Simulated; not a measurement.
# Timings for Ga36GeN34: PBE, HSE06 and more

The system is a supercell of composition Ga36GeN34 with a charge of +2 per cell. A run at the HSE06 level (71 atoms, 1×1×1 shifted k mesh) took 47 s, on one NVIDIA H100 GPU and 4 threads of an AMD EPYC 7R13 (Zen 3), building on an earlier run. Every run below took under a minute.

Cell: 71 atoms, edges of 9.656, 9.656 and 10.487 Å, angles of 90°, 90° and 120°, 11.93 Å³ per atom. Single points with forces, computed with an electronic-structure code. Settings: no spin polarisation. Each one ran with one NVIDIA H100 GPU and 4 threads of an AMD EPYC 7R13 (Zen 3).
- PBE (plane waves to 420 eV with PAW (an earlier set); 2×2×2 shifted mesh; started from an earlier run; also populations and analysis of states): 16 s; gap 0.02 eV, largest force 0.288 eV/Å
- r²SCAN (plane waves to 500 eV with PAW (an earlier set); 2×2×2 shifted mesh): 5.2 s; gap 0.06 eV, largest force 0.333 eV/Å
- HSE06 (plane waves to 420 eV with PAW (an earlier set); 1×1×1 shifted mesh; started from an earlier run; also populations and analysis of states): 47 s; gap 1.01 eV, largest force 0.412 eV/Å

No ratio to PBE is drawn for r²SCAN or HSE06, since the runs differ in settings. At one k point in this cell, the results of HSE06 may be off.

Times are wall-clock times, each measured once on a host shared with other jobs, which makes it rough. Other jobs may have used the GPU too. The program was a development build of December 2026, and later builds may differ in speed. Gaps lie between the cell's highest filled and lowest empty level on the k mesh. The 1×1×1 mesh is coarse, and a denser one would cost more. The results hold for the settings shown, and need not be converged.
